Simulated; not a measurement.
# What PBE and CCSD(T) cost for Si7F2

Si7F2 has 9 atoms, and is taken here as neutral and with spin multiplicity 1. A run at the CCSD(T)/def2-SVP level (154 basis functions) needed 19 s, on 4 threads of an AMD EPYC 7B13 (Zen 3), building on an earlier run.

Neighbour distances: Si–Si 2.32 to 2.59 Å, Si–F 1.64 Å. Single points, computed with an electronic-structure code. Settings: no search from other starts. Hardware for each run: 4 threads of an AMD EPYC 7B13 (Zen 3).

| Method | Basis | Energy (hartree) | Correlation energy (hartree) | HOMO–LUMO gap (eV) | Dipole (D) | Wall time | Notes |
| --- | --- | --- | --- | --- | --- | --- | --- |
| BLYP-D4 | def2-TZVP (321 functions) | −2226.40147 | – | 1.65 | – | 4.7 s | started from an earlier run |
| PBE-D4 | def2-TZVP (321 functions) | −2225.22813 | – | 1.62 | – | 4.7 s | started from an earlier run |
| r²SCAN-D4 | def2-TZVP (321 functions) | −2226.13301 | – | 1.78 | 1.12 | 12 s | started from an earlier run; also forces |
| HF | 6-31G (109 functions) | −2220.96221 | – | 7.64 | – | 1.2 s |  |
| B3LYP-D4 | def2-TZVP (321 functions) | −2226.50562 | – | 2.80 | – | 11 s | started from an earlier run |
| PBE0-D4 | def2-TZVP (321 functions) | −2225.37830 | – | 3.06 | – | 12 s | started from an earlier run |
| ωB97M-V | def2-TZVP (321 functions) | −2226.20300 | – | 6.50 | – | 24 s | started from an earlier run |
| MP2 | def2-TZVP (321 functions) | −2222.85264 | −1.31631 | – | – | 12 s | 37 frozen orbitals; started from an earlier run |
| RPA@PBE | def2-TZVP (321 functions) | −2223.45598 | −2.04371 | – | – | 13 s | 37 frozen orbitals; started from an earlier run |
| CCSD(T) | def2-SVP (154 functions) | −2221.67595 | −1.11459 | – | – | 19 s | 37 frozen orbitals; started from an earlier run |

No ratio to PBE-D4/def2-TZVP is drawn for the higher levels, because of different settings or a start from an earlier run.

The CCSD(T)/def2-SVP run was launched with `dft run in.yaml --threads 4 --pin off --events-out ev --progress --plain --max-ram 4787MiB`.

Times are wall-clock times, each measured once on a host shared with other jobs, which makes it rough. The times of the program are those of a development build of December 2026. The results hold for the settings shown, and need not be converged.
